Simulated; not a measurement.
# Zn33Se31: results and run times by method

The system is a supercell of composition Zn33Se31 with a charge of +1 per cell. A run at the HSE06 level (64 atoms, 1×1×1 shifted k mesh) finished in 81 s, on one NVIDIA GB200 GPU and 8 threads of an Arm Neoverse V2. Every run below took under five minutes.

Cell: 64 atoms, edges of 11.267 Å, angles of 90°, 22.35 Å³ per atom. Single point with forces, populations and analysis of states, computed with an electronic-structure code. Settings: plane waves to 420 eV with PAW; a 1×1×1 shifted k mesh; spin-polarised; symmetry off. HSE06 took 81 s on one NVIDIA GB200 GPU and 8 threads of an Arm Neoverse V2. Result: largest force 0.161 eV/Å.

At one k point in this cell, the results of HSE06 may be off.

Starting cell: 64 atoms, edges of 11.267 Å, angles of 90°, 22.35 Å³ per atom. Its atoms' positions may differ from those above. Relaxation of the atoms, run with an electronic-structure code. Further output: populations. Settings: plane waves to 420 eV with PAW; a 1×1×1 shifted k mesh; spin-polarised; symmetry off. PBEsol took 6.5 s on one NVIDIA GB200 GPU and 8 threads of an Arm Neoverse V2. Result: gap 0.39 eV, net moment 1.00 μB.

The HSE06 run was launched with `dft run in.yaml --threads 8 --pin off --max-ram 118750MiB --runs-dir r --events-out ev --progress --plain --backend cuda --devices 0, --max-vram 170GiB`.

Times are wall-clock times, each measured once on a host shared with other jobs, which makes it rough. Other jobs may have used the GPU too. The program was a development build of December 2026, and later builds may differ in speed. With spin, its times can include a search for a lower state. Gaps lie between the cell's highest filled and lowest empty level on the k mesh. The results hold for the settings shown, and need not be converged.
